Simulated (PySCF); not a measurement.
# How long does PBE0 take for C6H6F3N?

C6H6F3N (SMILES CCC=C(C#N)C(F)(F)F) has 16 atoms, and is taken here as neutral and with spin multiplicity 1. A TDDFT calculation at the PBE0/def2-SVPD level (257 basis functions) needed 64 s in PySCF, on 1 thread of an Arm Neoverse V1. Every run below took under five minutes.

Neighbour distances: C–F 1.34 Å, C–N 1.14 Å, C–C 1.34 to 1.53 Å, C–H 1.08 to 1.09 Å. TDDFT calculations with polarisability and fields on a grid, run with PySCF 2.14.0 (with in-house routines). Settings: density fitting.

| Method | Basis | Lowest singlet excitation (eV) | HOMO–LUMO gap (eV) | Wall time | Hardware | Notes |
| --- | --- | --- | --- | --- | --- | --- |
| HSE06 | pcSseg-1 (200 functions) | 6.19 | 5.84 | 62 s | 1 thread, Intel Xeon Platinum 8375C (Ice Lake) | 1 singlet and 5 triplets |
| PBE0 | def2-SVPD (257 functions) | 6.15 | 6.59 | 64 s | 1 thread, Arm Neoverse V1 | 6 singlets and 2 triplets |

No ratio is drawn from the two times, since the runs differ in hardware and settings.

Each time is the wall time of a single run on a shared host, where other jobs can slow it. The results hold for the settings shown, and need not be converged.
